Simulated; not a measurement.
# What HF and r²SCAN cost for SiSbNS

SiSbNS (SMILES N#[Si][Sb]=[S]) has 4 atoms, and is taken here as neutral and with spin multiplicity 1. A run at the r²SCAN-D4/def2-SVP level (76 basis functions) needed 2.3 s, on 1 thread of an Arm Neoverse V1.

Neighbour distances: Sb–S 2.26 Å, Si–Sb 2.68 Å, Si–N 1.57 Å. Single points, run with an electronic-structure code. Each run used 1 thread of an Arm Neoverse V1.
- r²SCAN-D4 (def2-SVP, 76 functions; no search from other starts; core potential): 2.3 s; energy −982.35192 hartree, HOMO–LUMO gap 1.02 eV
- HF (STO-3G, 50 functions): 1.3 s; energy −6983.70766 hartree

No ratio is drawn from the two times, since the runs differ in settings.

The r²SCAN-D4/def2-SVP run was launched with `dft run input.yaml --threads 1 --pin off --max-ram 2610MiB --events-out events.jsonl --progress --plain --runs-dir runs`.

Each time is the wall time of a single run on a host shared with other jobs, which makes it rough. The times of the program are those of a development build of December 2026. Unless noted, its times include a search for a lower state from other starts. Results belong to these settings; their convergence is not shown here.
